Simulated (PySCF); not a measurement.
How long does PBE0 take for C4H12NP?

C4H12NP has 18 atoms, and is taken here as neutral and with spin multiplicity 1. An NMR calculation at the PBE0/pcSseg-1 level (169 basis functions) needed 41 s in PySCF, on 1 thread of an Arm Neoverse N1. Every run below took under five minutes.

Neighbour distances: P–N 1.52 Å, C–P 1.73 to 1.86 Å, C–N 1.48 Å, C–H 1.04 to 1.33 Å. No bond of normal length joins C4H9NP, H, H and H, which come within 1.41 Å. TDDFT calculation with polarisability, run with PySCF 2.14.0 (with in-house routines). Settings: def2-SVPD (220 functions); density fitting. ωB97X-D (5 singlets and 2 triplets) took 70 s on 1 thread of an Arm Neoverse N1. Result: lowest singlet excitation 4.65 eV, HOMO–LUMO gap 8.75 eV.

The geometry is the same as above. NMR calculation with field gradients, computed with PySCF 2.14.0 (with in-house routines). Settings: pcSseg-1 (169 functions); density fitting. PBE0 took 41 s on 1 thread of an Arm Neoverse N1. Result: mean C shielding 116.0 ppm, mean H shielding 26.09 ppm, HOMO–LUMO gap 5.19 eV.

Each time is the wall time of a single run on a shared host, where other jobs can slow it. The results hold for the settings shown, and need not be converged.
